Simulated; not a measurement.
Timings for C5H7ClSi: HF and r²SCAN

C5H7ClSi (SMILES CC1=C[SiH2]C=C1Cl) has 14 atoms, and is taken here as neutral and with spin multiplicity 1. A run at the r²SCAN-D4/def2-SVP level (141 basis functions) took 3.6 s, on 2 threads of an Intel Xeon Platinum 8259CL (Cascade Lake). Every run below took under ten seconds.

Neighbour distances include: C–Cl 1.73 Å, Si–C 1.88 Å, C–C 1.33 to 1.49 Å, Si–H 1.46 Å. Single points, computed with an electronic-structure code. Each one ran with 2 threads of an Intel Xeon Platinum 8259CL (Cascade Lake).

Method     Basis                     Energy (hartree)  HOMO–LUMO gap (eV)  Wall time  Notes
r²SCAN-D4  def2-SVP (141 functions)  −943.85675        3.50                3.6 s      no search from other starts
HF         STO-3G (50 functions)     −931.25342        –                   0.60 s

No ratio is drawn from the two times, since the runs differ in settings.

The r²SCAN-D4/def2-SVP run was launched with:
    dft run input.yaml --threads 2 --pin off --max-ram 5220MiB --events-out events.jsonl --progress --plain --runs-dir runs

Each time is the wall time of a single run on a host shared with other jobs, which makes it rough. The program was a development build of December 2026, and later builds may differ in speed. Unless noted, its times include a search for a lower state from other starts. Results belong to these settings; their convergence is not shown here.
